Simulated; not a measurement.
# BH2SeSF: results and run times by method

BH2SeSF (SMILES FB=[Se].S) has 6 atoms, and is taken here as neutral and with spin multiplicity 1. A run at the r²SCAN-D4/def2-SVP level (88 basis functions) needed 3.6 s, on 2 threads of an Intel Xeon at 2.5 GHz (Skylake/Cascade Lake). Every run below took under ten seconds.

Neighbour distances: B–Se 1.71 Å, B–F 1.28 Å, S–H 1.33 Å. No bond of normal length joins BSeF and H2S, which come within 3.42 Å. Single points, run with an electronic-structure code. Each one ran with 2 threads of an Intel Xeon at 2.5 GHz (Skylake/Cascade Lake).
- r²SCAN-D4 (def2-SVP, 88 functions; no search from other starts): 3.6 s; energy −2925.09341 hartree
- HF (STO-3G, 39 functions): 0.99 s; energy −2890.34564 hartree

No cost ratio is given, since the runs differ in settings.

The r²SCAN-D4/def2-SVP run was launched with `dft run input.yaml --threads 2 --pin off --max-ram 4350MiB --events-out events.jsonl --progress --plain --runs-dir runs`.

Each time is the wall time of a single run on a host shared with other jobs, which makes it rough. The times of the program are those of a development build of December 2026. Unless noted, its times include a search for a lower state from other starts. The results hold for the settings shown, and need not be converged.
